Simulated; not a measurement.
# The cost of calculations on Ga2H4O

Ga2H4O (SMILES [OH][GaH][GaH2]) has 7 atoms, and is taken here as neutral and with spin multiplicity 1. A run at the CCSD(T)/def2-TZVPP level (183 basis functions) finished in 40 s, on 2 threads of an Intel Xeon Platinum 8581C (Emerald Rapids). Every run below took under a minute.

Neighbour distances: Ga–Ga 2.46 Å, Ga–O 1.80 Å, Ga–H 1.57 to 1.58 Å, O–H 0.96 Å. Single points, computed with an electronic-structure code. Each run used 2 threads of an Intel Xeon Platinum 8581C (Emerald Rapids).

| Method | Basis | Energy (hartree) | Correlation energy (hartree) | HOMO–LUMO gap (eV) | Dipole (D) | Wall time | Notes |
| --- | --- | --- | --- | --- | --- | --- | --- |
| LDA | def2-TZVPP (183 functions) | −3920.75587 | – | 3.12 | – | 0.85 s |  |
| revPBE-D4 | def2-TZVPP (183 functions) | −3927.08948 | – | 3.34 | – | 1.3 s |  |
| B97M-V | def2-TZVPP (183 functions) | −3926.62508 | – | 3.63 | – | 4.2 s |  |
| r²SCAN-D4 | def2-TZVPP (183 functions) | −3927.32422 | – | 3.76 | 1.17 | 2.8 s | also forces |
| HSE06-D4 | def2-TZVPP (183 functions) | −3926.79077 | – | 4.35 | – | 2.5 s |  |
| PBE0-D4 | def2-TZVPP (183 functions) | −3926.79591 | – | 5.11 | – | 2.1 s |  |
| ωB97X-V | def2-TZVPP (183 functions) | −3927.00181 | – | 9.25 | – | 5.5 s |  |
| B2PLYP | def2-TZVPP (183 functions) | −3926.60196 | – | – | – | 3.5 s | 19 frozen orbitals |
| MP2 | ANO-RCC-VTZP (172 functions) | −3962.92327 | −1.21353 | – | – | 1.7 s | 19 frozen orbitals; no search from other starts; density fitting |
| RPA@PBE | def2-TZVPP (183 functions) | −3924.77159 | −1.10900 | – | – | 4.1 s | 19 frozen orbitals |
| CCSD(T) | def2-TZVPP (183 functions) | −3924.47745 | −0.74033 | – | – | 40 s | 19 frozen orbitals |

On like hardware and at like settings, B2PLYP/def2-TZVPP took about 2.7 times as long as revPBE-D4/def2-TZVPP, RPA@PBE/def2-TZVPP about 3.2 times and CCSD(T)/def2-TZVPP about 30 times. No ratio to revPBE-D4/def2-TZVPP is drawn for r²SCAN-D4/def2-TZVPP or MP2/ANO-RCC-VTZP, since the runs differ in settings.

The CCSD(T)/def2-TZVPP run was launched with `dft run in.yaml --threads 2 --pin off --events-out ev --progress --plain --max-ram 4352MiB`.

Times are wall-clock times, each measured once on a host shared with other jobs, which makes it rough. The program was a development build of December 2026, and later builds may differ in speed. Unless noted, its times include a search for a lower state from other starts. Results belong to these settings; their convergence is not shown here.
